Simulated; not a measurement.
How long does CCSD(T) take for CH5BN2O?

CH5BN2O (SMILES C=NB(N)O) has 10 atoms, and is taken here as neutral and with spin multiplicity 1. A run at the CCSD(T)/def2-TZVPP level (225 basis functions) needed 1.8 min, on 2 threads of an AMD EPYC 9B14. Every run below took under five minutes.

Neighbour distances include: C–N 1.25 Å, B–O 1.37 Å, B–N 1.41 to 1.45 Å, O–H 0.96 Å. Single points, run with an electronic-structure code. Each run used 2 threads of an AMD EPYC 9B14.

Method      Basis                       Energy (hartree)  Correlation energy (hartree)  HOMO–LUMO gap (eV)  Dipole (D)  Wall time  Notes
LDA         def2-TZVPP (225 functions)  −248.81150        –                             3.73                –           1.1 s
BLYP-D4     def2-TZVPP (225 functions)  −250.83728        –                             3.92                –           1.7 s
B97M-V      def2-TZVPP (225 functions)  −250.86447        –                             4.64                –           7.0 s
r²SCAN-D4   def2-TZVPP (225 functions)  −250.75673        –                             4.40                2.60        3.8 s      also forces
HSE06-D4    def2-TZVPP (225 functions)  −250.59454        –                             5.67                –           2.6 s
PBE0-D4     def2-TZVPP (225 functions)  −250.60777        –                             6.46                –           2.4 s
r²SCAN0-D4  def2-TZVPP (225 functions)  −250.72447        –                             6.80                –           3.9 s
PBE-QIDH    def2-TZVPP (225 functions)  −250.56649        –                             –                   –           5.5 s      5 frozen orbitals
MP2         def2-QZVPP (435 functions)  −250.41732        −0.96964                      –                   –           19 s       5 frozen orbitals
RPA@PBE     def2-TZVPP (225 functions)  −250.81394        −1.42894                      –                   –           6.5 s      5 frozen orbitals
CCSD(T)     def2-TZVPP (225 functions)  −250.40275        −0.96702                      –                   –           1.8 min    5 frozen orbitals

With matching settings and hardware, PBE-QIDH/def2-TZVPP took about 5.2 times as long as LDA/def2-TZVPP, RPA@PBE/def2-TZVPP about 6.2 times and CCSD(T)/def2-TZVPP about 100 times. No ratio to LDA/def2-TZVPP is drawn for r²SCAN-D4/def2-TZVPP or MP2/def2-QZVPP, since the runs differ in settings.

The CCSD(T)/def2-TZVPP run was launched with:
    dft run in.yaml --threads 2 --pin off --events-out ev --progress --plain --max-ram 4352MiB

Each time is the wall time of a single run on a host shared with other jobs, which makes it rough. The times of the program are those of a development build of December 2026. Unless noted, its times include a search for a lower state from other starts. Results belong to these settings; their convergence is not shown here.
